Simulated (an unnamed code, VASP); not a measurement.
# NbHg2Sb3 at 2 levels of theory: results, times and hardware

The system is a crystal of composition NbHg2Sb3. A relaxation of cell and atoms at the r²SCAN+rVV10 level (6 atoms, 12×12×2 k mesh) took 80 s in the unnamed code, on 2 threads of an AMD EPYC 7R13 (Zen 3).

Starting cell: 6 atoms, space group P-3m1, edges of 3.446, 3.446 and 13.904 Å, angles of 90°, 90° and 120°, 23.83 Å³ per atom. Relaxation of cell and atoms, computed with the unnamed code. Settings: plane waves to 500 eV with PAW; a 12×12×2 k mesh; no spin polarisation. r²SCAN+rVV10 took 80 s on 2 threads of an AMD EPYC 7R13 (Zen 3). Result: relaxed volume 24.52 Å³/atom, no gap.

Starting cell: 12 atoms, edges of 3.487, 6.970 and 14.185 Å, angles of 88°, 90.2° and 120.3°, 24.78 Å³ per atom. Relaxation of cell and atoms, computed with VASP 6.6.1. Settings: plane waves to 500 eV with PAW (Hg, Nb_sv, Sb); a 6×6×2 k mesh; no spin polarisation; PBEsol. Result: relaxed volume 24.06 Å³/atom, no gap.

The r²SCAN+rVV10 run was launched with `dft run input.yaml --threads 2 --pin off --max-ram 20275MiB --backend cpu --events-out ev --progress --plain --runs-dir out`.

Each time is the wall time of a single run on a shared host, where other jobs can slow it. The times of the unnamed code are those of a development build of December 2026. The results hold for the settings shown, and need not be converged.
